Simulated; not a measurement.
# C3H7O: results and run times by method

C3H7O (SMILES C=C.C[O-]) has 11 atoms, and is taken here with a charge of −1 and with spin multiplicity 1. A run at the r²SCAN-D4/def2-SVPD level (139 basis functions) took 2.0 s, on 2 threads of an Intel Xeon at 2.7 GHz.

Neighbour distances: C–O 1.32 Å, C–C 1.35 Å, C–H 1.08 to 1.13 Å. No bond of normal length joins C2H4 and CH3O, which come within 2.08 Å. Single points, computed with an electronic-structure code. Hardware for each run: 2 threads of an Intel Xeon at 2.7 GHz.

| Method | Basis | Energy (hartree) | Wall time | Notes |
| --- | --- | --- | --- | --- |
| r²SCAN-D4 | def2-SVPD (139 functions) | −193.44192 | 2.0 s | no search from other starts |
| HF | STO-3G (27 functions) | −189.80024 | 0.21 s |  |

No cost ratio is given, since the runs differ in settings.

The r²SCAN-D4/def2-SVPD run was launched with `dft run input.yaml --threads 2 --pin off --max-ram 4350MiB --events-out events.jsonl --progress --plain --runs-dir runs`.

Each time is the wall time of a single run on a shared host, where other jobs can slow it. The program was a development build of December 2026, and later builds may differ in speed. Unless noted, its times include a search for a lower state from other starts. The results hold for the settings shown, and need not be converged.
